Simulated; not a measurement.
# C5H12O: results and run times by method

C5H12O has 18 atoms, and is taken here with a charge of +1 and with spin multiplicity 2. A run at the CCSD(T)/def2-TZVPP level (354 basis functions) took 82 s, on one NVIDIA H100 GPU and 2 threads of an AMD EPYC 7R13 (Zen 3). Every run below took under five minutes.

Neighbour distances: C–O 1.40 Å, C–C 1.51 to 1.52 Å, C–H 1.09 to 1.10 Å. Single points, computed with an electronic-structure code. Settings: unrestricted. Each run used one NVIDIA H100 GPU and 2 threads of an AMD EPYC 7R13 (Zen 3).

| Method | Basis | Energy (hartree) | Correlation energy (hartree) | Wall time | Notes |
| --- | --- | --- | --- | --- | --- |
| PBE-D4 | def2-TZVPP (354 functions) | −272.37831 | – | 13 s |  |
| r²SCAN-D4 | def2-TZVPP (354 functions) | −272.56677 | – | 20 s |  |
| B3LYP-D4 | def2-TZVPP (354 functions) | −272.74951 | – | 12 s |  |
| PBE0-D4 | def2-TZVPP (354 functions) | −272.40330 | – | 8.6 s |  |
| ωB97M-V | def2-TZVPP (354 functions) | −272.57146 | – | 8.5 s |  |
| B2PLYP | def2-TZVPP (354 functions) | −272.47124 | – | 8.0 s | 6 frozen orbitals |
| MP2 | def2-QZVPP (702 functions) | −272.10779 | −1.12784 | 13 s | 6 frozen orbitals |
| CCSD(T) | def2-TZVPP (354 functions) | −272.14420 | −1.17722 | 82 s | 6 frozen orbitals |

No ratio to PBE-D4/def2-TZVPP is drawn for the higher levels, because of different settings or searches for a lower state.

The CCSD(T)/def2-TZVPP run was launched with `dft run in.yaml --threads 2 --pin off --events-out ev --progress --plain --max-ram 22528MiB --backend cuda --devices 0, --max-vram 18GiB`.

Each time is the wall time of a single run on a shared host, where other jobs can slow it. Other jobs may have used the GPU too. The program was a development build of December 2026, and later builds may differ in speed. Unless noted, its times include a search for a lower state from other starts. The results hold for the settings shown, and need not be converged.
